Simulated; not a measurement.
NaSi11N15 at 3 levels of theory: results, times and hardware

The system is a supercell of composition NaSi11N15. A run at the HSE06 level (27 atoms, 1×1×1 shifted k mesh) finished in 8.9 s, on 8 threads of an Arm Neoverse V1, building on an earlier run.

Cell: 27 atoms, edges of 7.663, 7.663 and 5.852 Å, angles of 90°, 90° and 120°, 11.02 Å³ per atom. Single points with forces, computed with an electronic-structure code. Settings: a 1×1×1 shifted k mesh; no spin polarisation. Hardware for each run: 8 threads of an Arm Neoverse V1.

Method  Basis                         Gap (eV)  Largest force (eV/Å)  Wall time  Notes
PBE     PAW (an earlier set), 550 eV  3.02      0.020                 2.0 s
r²SCAN  PAW (an earlier set), 500 eV  3.41      0.393                 2.7 s
HSE06   PAW (an earlier set), 420 eV  4.39      0.459                 8.9 s      started from an earlier run; also populations and analysis of states

No ratio to PBE is drawn for r²SCAN or HSE06, since the runs differ in settings.

The HSE06 run was launched with:
    dft run input.yaml --threads 8 --pin off --max-ram 19783MiB --backend cpu --events-out ev --progress --plain --runs-dir out

Each time is the wall time of a single run on a host shared with other jobs, which makes it rough. The times of the program are those of a development build of December 2026. Gaps lie between the cell's highest filled and lowest empty level on the k mesh. The 1×1×1 mesh is coarse, and a denser one would cost more. The results hold for the settings shown, and need not be converged.
